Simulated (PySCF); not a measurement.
# The cost of calculations on C2H9AsGaNO

C2H9AsGaNO (SMILES CC(=O)[NH][GaH2-][AsH3+]) has 15 atoms, and is taken here as neutral and with spin multiplicity 1. A TDDFT calculation at the PBE0/def2-SVPD level (231 basis functions) finished in 58 s in PySCF, on 1 thread of an Arm Neoverse V2.

Neighbour distances include: Ga–As 2.54 Å, Ga–N 1.93 Å, C–O 1.24 Å, C–N 1.34 Å. TDDFT calculation with polarisability, computed with PySCF 2.14.0 (with in-house routines). Settings: def2-SVPD (231 functions); density fitting; continuum solvent, chloroform. ωB97X-D (6 singlets) took 58 s on 1 thread of an Intel Xeon at 2.8 GHz. Result: lowest singlet excitation 5.99 eV, HOMO–LUMO gap 10.63 eV.

Another geometry was used too. Neighbour distances include: Ga–As 2.65 Å, Ga–N 1.93 Å, C–O 1.24 Å, C–N 1.34 Å. TDDFT calculation with polarisability, run with PySCF 2.14.0 (with in-house routines). Settings: def2-SVPD (231 functions); density fitting. PBE0 (6 singlets and 2 triplets) took 58 s on 1 thread of an Arm Neoverse V2. Result: lowest singlet excitation 5.46 eV, HOMO–LUMO gap 6.71 eV.

Each time is the wall time of a single run on a host shared with other jobs, which makes it rough. The results hold for the settings shown, and need not be converged.
